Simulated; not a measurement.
# How long does CCSD(T) take for CH2BNaSi?

CH2BNaSi has 6 atoms, and is taken here as neutral and with spin multiplicity 1. A run at the CCSD(T)/def2-TZVPP level (164 basis functions) needed 26 s, on 2 threads of an Intel Xeon Platinum 8259CL (Cascade Lake). Every run below took under a minute.

Neighbour distances include: Na–Si 2.97 Å, Si–C 1.83 Å, B–Si 2.23 Å, Na–B 2.44 Å. Single points, run with an electronic-structure code. Settings: def2-TZVPP (164 functions). Each one ran with 2 threads of an Intel Xeon Platinum 8259CL (Cascade Lake).

| Method | Energy (hartree) | Correlation energy (hartree) | HOMO–LUMO gap (eV) | Wall time | Notes |
| --- | --- | --- | --- | --- | --- |
| PBE-D4 | −515.51924 | – | – | 2.6 s |  |
| r²SCAN-D4 | −515.77315 | – | – | 4.0 s |  |
| B3LYP-D4 | −515.91638 | – | – | 3.0 s |  |
| PBE0-D4 | −515.56525 | – | 3.79 | 2.9 s |  |
| ωB97M-V | −515.80951 | – | – | 9.5 s |  |
| CCSD(T) | −515.01579 | −0.59368 | – | 26 s | 8 frozen orbitals |

With matching settings and hardware, r²SCAN-D4 took about 1.5 times as long as PBE-D4, ωB97M-V about 3.6 times and CCSD(T) about 9.8 times.

The CCSD(T) run was launched with `dft run in.yaml --threads 2 --pin off --events-out ev --progress --plain --max-ram 4352MiB`.

Times are wall-clock times, each measured once on a host shared with other jobs, which makes it rough. The times of the program are those of a development build of December 2026. Unless noted, its times include a search for a lower state from other starts. Results belong to these settings; their convergence is not shown here.
